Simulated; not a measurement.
# How long does B3LYP take for C3H9AlO?

C3H9AlO has 14 atoms, and is taken here as neutral and with spin multiplicity 3, which need not be its ground state. A run at the B3LYP/def2-TZVPP level (292 basis functions) finished in 25 s, on 4 threads of an Arm Neoverse V1. Every run below took under a minute.

Neighbour distances include: Al–O 1.93 Å, Al–C 1.95 Å, C–O 1.43 to 1.48 Å, C–C 1.51 Å. Single point, run with an electronic-structure code. Settings: def2-mTZVPP (148 functions); unrestricted. r²SCAN50 took 46 s on 4 threads of an Arm Neoverse V1. Result: energy −437.02563 hartree.

Another geometry was used too. Neighbour distances include: Al–O 2.02 Å, Al–C 1.91 Å, C–O 1.33 to 1.51 Å, C–C 1.60 Å. The geometry need not be a minimum. Single point, computed with an electronic-structure code. Settings: def2-TZVPP (292 functions); unrestricted; scalar-relativistic. B3LYP took 25 s on 4 threads of an Arm Neoverse V1. Result: energy −437.70043 hartree.

The B3LYP/def2-TZVPP run was launched with `dft run in.yaml --threads 4 --pin off --events-out ev --progress --plain --max-ram 10444MiB`.

Times are wall-clock times, each measured once on a shared host, where other jobs can slow it. The program was a development build of December 2026, and later builds may differ in speed. Unless noted, its times include a search for a lower state from other starts. Results belong to these settings; their convergence is not shown here.
